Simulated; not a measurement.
How long does CCSD(T) take for BSiNH6?

BSiNH6 has 9 atoms, and is taken here as neutral and with spin multiplicity 1. A run at the CCSD(T)/def2-TZVPP level (188 basis functions) took 32 s, on 2 threads of an Arm Neoverse V1. Every run below took under a minute.

Neighbour distances include: B–Si 2.02 Å, B–N 1.39 Å, Si–H 1.49 Å, N–H 1.01 Å. Single points, computed with an electronic-structure code. Settings: def2-TZVPP (188 functions). Hardware for each run: 2 threads of an Arm Neoverse V1.

Method     Energy (hartree)  Correlation energy (hartree)  HOMO–LUMO gap (eV)  Wall time  Notes
PBE-D4     −372.50082        –                             –                   1.6 s
r²SCAN-D4  −372.68876        –                             –                   3.2 s
B3LYP-D4   −372.81150        –                             –                   2.5 s
PBE0-D4    −372.54383        –                             7.34                2.4 s
ωB97M-V    −372.69511        –                             –                   8.0 s
CCSD(T)    −372.14006        −0.51036                      –                   32 s       7 frozen orbitals

At the same numerical settings on the same kind of machine, r²SCAN-D4 took about 1.9 times as long as PBE-D4, ωB97M-V about 4.9 times and CCSD(T) about 19 times.

The CCSD(T) run was launched with:
    dft run in.yaml --threads 2 --pin off --events-out ev --progress --plain --max-ram 4352MiB

Each time is the wall time of a single run on a host shared with other jobs, which makes it rough. The program was a development build of December 2026, and later builds may differ in speed. Unless noted, its times include a search for a lower state from other starts. The results hold for the settings shown, and need not be converged.
